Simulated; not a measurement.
# The cost of calculations on C5H12S

C5H12S has 18 atoms, and is taken here with a charge of −1 and with spin multiplicity 2. A run at the ωB97X/x2c-TZVPPall level (365 basis functions) finished in 25 s, on one NVIDIA H100 GPU and 2 threads of an AMD EPYC 7R13 (Zen 3).

Neighbour distances: C–S 1.81 Å, C–C 1.52 Å, S–H 1.34 Å, C–H 1.09 to 1.10 Å. Single points, run with an electronic-structure code. Settings: unrestricted.

| Method | Basis | Energy (hartree) | Wall time | Hardware | Notes |
| --- | --- | --- | --- | --- | --- |
| BHLYP-D3(BJ) | 6-31G* (112 functions) | −595.69267 | 7.5 s | 2 threads, AMD EPYC 7R13 (Zen 3) |  |
| ωB97X | x2c-TZVPPall (365 functions) | −597.06393 | 25 s | 1 × NVIDIA H100 + 2 threads, AMD EPYC 7R13 (Zen 3) | also forces |

No ratio is drawn from the two times, since the runs differ in hardware and settings.

The ωB97X/x2c-TZVPPall run was launched with `dft run in.yaml --threads 2 --pin off --events-out ev --progress --plain --max-ram 32768MiB --backend cuda --devices 0, --max-vram 18GiB`.

Times are wall-clock times, each measured once on a host shared with other jobs, which makes it rough. Other jobs may have used the GPU too. The times of the program are those of a development build of December 2026. Unless noted, its times include a search for a lower state from other starts. Results belong to these settings; their convergence is not shown here.
